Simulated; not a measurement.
# What PBE and PBE0 cost for Mo6

Mo6 has 6 atoms, and is taken here with a charge of +1 and with spin multiplicity 6, which need not be its ground state. A run at the PBE0-D4/def2-TZVP level (240 basis functions) finished in 2.8 min, on 4 threads of an Arm Neoverse V1, building on an earlier run. Every run below took under five minutes.

Neighbour distances: Mo–Mo 2.39 to 3.69 Å. Single points, computed with an electronic-structure code. Settings: def2-TZVP (240 functions); unrestricted; no search from other starts; core potential; started from an earlier run. Hardware for each run: 4 threads of an Arm Neoverse V1.

| Method | Energy (hartree) | Wall time |
| --- | --- | --- |
| PBE-D4 | −409.24852 | 22 s |
| r²SCAN-D4 | −409.19810 | 2.4 min |
| PBE0-D4 | −408.85978 | 2.8 min |

No ratio to PBE-D4 is drawn for r²SCAN-D4 or PBE0-D4, because of a start from an earlier run. ⟨S²⟩ of the unrestricted determinant reaches 9.63, against 8.75 for a pure spin state.

The PBE0-D4 run was launched with `dft run in.yaml --threads 4 --pin off --events-out ev --progress --plain --max-ram 4787MiB`.

Times are wall-clock times, each measured once on a host shared with other jobs, which makes it rough. The times of the program are those of a development build of December 2026. Results belong to these settings; their convergence is not shown here.
